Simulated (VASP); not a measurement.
# Ti2Cl6 at 3 levels of theory: results, times and hardware

The system is a slab of composition Ti2Cl6. A run at the r²SCAN level (8 atoms, 6×6×1 k mesh) took 90 min in VASP, with 1 MPI rank on an Intel Xeon.

Cell: 8 atoms, edges of 5.971, 5.971 and 32.000 Å, angles of 90°, 90° and 120°. Single points with forces, stress and populations, run with VASP 6.6.1. Settings: a 6×6×1 k mesh; spin-polarised.
- PBE-D3(BJ) (plane waves to 400 eV with PAW (Cl, Ti_sv)): 16 min with 1 MPI rank on an AMD EPYC (Zen 5); no gap, largest force 0.018 eV/Å, net moment 2.00 μB
- revPBE-D3(BJ) (plane waves to 400 eV with PAW (Cl, Ti_sv)): 20 min with 1 MPI rank on an Intel Xeon; no gap, largest force 0.097 eV/Å, net moment 2.00 μB
- r²SCAN (plane waves to 440 eV with PAW (Cl, Ti_sv)): 90 min with 1 MPI rank on an Intel Xeon; gap 0.42 eV, largest force 0.106 eV/Å, net moment 2.00 μB

No ratio to PBE-D3(BJ) is drawn for r²SCAN, since the runs differ in hardware and settings. The time of r²SCAN includes a first step with PBE, which took 20 min.

Each step of the r²SCAN run was launched with `mpirun -np 1 vasp_std > vasp.out`.

Times are wall-clock times, each measured once on a shared host, where other jobs can slow it. Gaps lie between the cell's highest filled and lowest empty level on the k mesh. Results belong to these settings; their convergence is not shown here.
